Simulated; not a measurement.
C10H12O2: results and run times by method

C10H12O2 (SMILES CC(C)c1ccc(C(=O)O)cc1) has 24 atoms, and is taken here as neutral and with spin multiplicity 1. A run at the CCSD(T)/def2-SVP level (228 basis functions) finished in 8.0 s, on one NVIDIA H100 GPU and 4 threads of an AMD EPYC 7R13 (Zen 3). Every run below took under a minute.

Neighbour distances: C–O 1.20 to 1.35 Å, C–C 1.38 to 1.53 Å, O–H 0.97 Å, C–H 1.08 to 1.10 Å. Single points, run with an electronic-structure code. Each one ran with one NVIDIA H100 GPU and 4 threads of an AMD EPYC 7R13 (Zen 3).

Method     Basis                       Energy (hartree)  Correlation energy (hartree)  HOMO–LUMO gap (eV)  Dipole (D)  Wall time  Notes
LDA        def2-TZVPP (540 functions)  −534.32552        –                             4.13                –           9.5 s
BLYP-D4    def2-TZVPP (540 functions)  −538.82773        –                             4.15                –           10 s
B97M-V     def2-TZVPP (540 functions)  −538.96365        –                             4.56                –           14 s
r²SCAN-D4  def2-TZVPP (540 functions)  −538.68748        –                             4.49                2.59        11 s       also forces
BHLYP-D4   def2-TZVPP (540 functions)  −538.69106        –                             7.85                –           22 s
HSE06-D4   def2-TZVPP (540 functions)  −538.34364        –                             5.26                –           19 s
PBE0-D4    def2-TZVPP (540 functions)  −538.37430        –                             6.02                –           22 s
PBE-QIDH   def2-TZVPP (540 functions)  −538.27159        –                             –                   –           7.5 s      12 frozen orbitals
MP2        def2-TZVPP (540 functions)  −537.71784        −2.08183                      –                   –           7.0 s      12 frozen orbitals
RPA@PBE    def2-TZVPP (540 functions)  −538.80641        −3.28739                      –                   –           7.0 s      12 frozen orbitals
CCSD(T)    def2-SVP (228 functions)    −536.87612        −1.84045                      –                   –           8.0 s      12 frozen orbitals

No ratio to LDA/def2-TZVPP is drawn for the higher levels, because of different settings or a GPU on a shared host.

The CCSD(T)/def2-SVP run was launched with:
    dft run in.yaml --threads 4 --pin off --events-out ev --progress --plain --max-ram 66560MiB --backend cuda --devices 0, --max-vram 37GiB

Times are wall-clock times, each measured once on a shared host, where other jobs can slow it. Other jobs may have used the GPU too. The times of the program are those of a development build of December 2026. Unless noted, its times include a search for a lower state from other starts. Results belong to these settings; their convergence is not shown here.
